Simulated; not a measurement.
# What PBE and CCSD(T) cost for Si2NH5OCl

Si2NH5OCl has 10 atoms, and is taken here as neutral and with spin multiplicity 2. A run at the CCSD(T)/def2-TZVPP level (258 basis functions) finished in 13 s, on one NVIDIA H100 GPU and 4 threads of an AMD EPYC 7R13 (Zen 3).

Neighbour distances include: Si–Cl 2.07 Å, Si–O 1.64 Å, Si–N 1.70 to 1.74 Å, Si–H 1.48 to 1.49 Å. The geometry need not be a minimum. Single points, computed with an electronic-structure code. Settings: unrestricted.

| Method | Basis | Energy (hartree) | Correlation energy (hartree) | Wall time | Hardware | Notes |
| --- | --- | --- | --- | --- | --- | --- |
| BLYP-D4 | def2-TZVPP (258 functions) | −1172.34978 | – | 3.2 s | 4 threads, AMD EPYC 7R13 (Zen 3) |  |
| PBE-D4 | def2-TZVPP (258 functions) | −1171.74111 | – | 3.3 s | 4 threads, AMD EPYC 7R13 (Zen 3) |  |
| B97M-V | def2-TZVPP (258 functions) | −1172.07023 | – | 11 s | 4 threads, AMD EPYC 7R13 (Zen 3) |  |
| r²SCAN-D4 | def2-TZVPP (258 functions) | −1172.22847 | – | 6.5 s | 4 threads, AMD EPYC 7R13 (Zen 3) |  |
| B3LYP-D4 | def2-TZVPP (258 functions) | −1172.44612 | – | 6.0 s | 4 threads, AMD EPYC 7R13 (Zen 3) |  |
| PBE0-D4 | def2-TZVPP (258 functions) | −1171.83884 | – | 7.0 s | 4 threads, AMD EPYC 7R13 (Zen 3) |  |
| ωB97M-V | def2-TZVPP (258 functions) | −1172.26072 | – | 14 s | 4 threads, AMD EPYC 7R13 (Zen 3) |  |
| B2PLYP | def2-TZVPP (258 functions) | −1171.91031 | – | 7.5 s | 4 threads, AMD EPYC 7R13 (Zen 3) | 17 frozen orbitals |
| MP2 | def2-QZVPP (474 functions) | −1170.78324 | −0.93235 | 5.5 s | 1 × NVIDIA H100 + 4 threads, AMD EPYC 7R13 (Zen 3) | 17 frozen orbitals |
| RPA@PBE | def2-TZVPP (258 functions) | −1171.17347 | −1.43218 | 8.0 s | 4 threads, AMD EPYC 7R13 (Zen 3) | 17 frozen orbitals |
| CCSD(T) | def2-TZVPP (258 functions) | −1170.75551 | −0.94284 | 13 s | 1 × NVIDIA H100 + 4 threads, AMD EPYC 7R13 (Zen 3) | 17 frozen orbitals |

No ratio to PBE-D4/def2-TZVPP is drawn for the higher levels, because of different hardware or settings or searches for a lower state.

Neighbour distances at the start include: Si–Cl 2.15 Å, Si–O 1.67 Å, Si–N 1.73 to 1.74 Å, Si–H 1.48 to 1.49 Å. Geometry optimisation, computed with an electronic-structure code. Settings: def2-TZVP (203 functions); unrestricted. PBE0-D4 took 63 s on one NVIDIA H100 GPU and 4 threads of an AMD EPYC 7R13 (Zen 3). Result: energy −1171.83560 hartree, dipole 1.95 D.

The CCSD(T)/def2-TZVPP run was launched with `dft run in.yaml --threads 4 --pin off --events-out ev --progress --plain --max-ram 66560MiB --backend cuda --devices 0, --max-vram 37GiB`.

Times are wall-clock times, each measured once on a host shared with other jobs, which makes it rough. Other jobs may have used the GPU too. The program was a development build of December 2026, and later builds may differ in speed. Unless noted, its times include a search for a lower state from other starts. Results belong to these settings; their convergence is not shown here.
